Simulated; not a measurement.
# Timings for CH5FSiTe: r²SCAN, CCSD(T) and more

CH5FSiTe (SMILES C[Te][SiH2]F) has 9 atoms, and is taken here as neutral and with spin multiplicity 1. A run at the CCSD(T)/def2-SVP level (97 basis functions) took 14 s, on 2 threads of an Intel Xeon at 2.5 GHz (Skylake/Cascade Lake).

Neighbour distances include: Si–Te 2.48 Å, C–Te 2.18 Å, Si–F 1.63 Å, Si–H 1.49 Å. Single points, run with an electronic-structure code. Settings: core potential. Hardware for each run: 2 threads of an Intel Xeon at 2.5 GHz (Skylake/Cascade Lake).
- MP2 (def2-TZVPP, 224 functions; 11 frozen orbitals): 11 s; energy −697.32305 hartree, correlation energy −1.01969 hartree
- CCSD(T) (def2-SVP, 97 functions; 11 frozen orbitals): 14 s; energy −696.61501 hartree, correlation energy −0.60720 hartree

No ratio is drawn from the two times, since the runs differ in settings.

Another geometry was used too. Neighbour distances include: Si–Te 2.48 Å, C–Te 2.16 Å, Si–F 1.61 Å, Si–H 1.45 Å. Single point, run with an electronic-structure code. Settings: def2-SVP (97 functions); no search from other starts; core potential. r²SCAN-D4 took 4.2 s on 2 threads of an Intel Xeon at 2.5 GHz (Skylake/Cascade Lake). Result: energy −698.33790 hartree.

The CCSD(T)/def2-SVP run was launched with `dft run input.yaml --threads 2 --pin off --max-ram 4350MiB --events-out events.jsonl --progress --plain --runs-dir runs`.

Each time is the wall time of a single run on a shared host, where other jobs can slow it. The program was a development build of December 2026, and later builds may differ in speed. Unless noted, its times include a search for a lower state from other starts. The results hold for the settings shown, and need not be converged.
